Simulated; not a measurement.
# The cost of calculations on NaYTe2

The system is a crystal of composition NaYTe2. A run at the G₀W₀@PBE level (4 atoms, 4×4×4 k mesh) needed 14 min, on 2 threads of an Arm Neoverse V2.

Cell: 4 atoms, space group R-3m, edges of 7.924 Å, angles of 32.4°, 31.77 Å³ per atom. Single point, computed with an electronic-structure code. Settings: plane waves to 420 eV with PAW; a 4×4×4 k mesh; no spin polarisation. G₀W₀@PBE (477 empty bands; screening to 140 eV; contour deformation) took 14 min on 2 threads of an Arm Neoverse V2. Result: gap 2.18 eV.

The 2.18 eV of G₀W₀@PBE is a quasiparticle gap; its starting point has 1.18 eV.

Starting cell: 4 atoms, space group R-3m, edges of 8.345 Å, angles of 30.4°, 33.05 Å³ per atom. Relaxation of cell and atoms, computed with an electronic-structure code. Settings: plane waves to 420 eV with PAW; an 8×8×8 k mesh; no spin polarisation. PBEsol took 59 s on 4 threads of an Arm Neoverse N1. Result: relaxed volume 30.62 Å³/atom, gap 1.02 eV.

The G₀W₀@PBE run was launched with `dft run input.yaml --threads 2 --pin off --max-ram 3686MiB --backend cpu --events-out ev --progress --plain --runs-dir out`.

Times are wall-clock times, each measured once on a shared host, where other jobs can slow it. The times of the program are those of a development build of December 2026. Gaps are read on the k mesh, which can miss the band edges. Results belong to these settings; their convergence is not shown here.
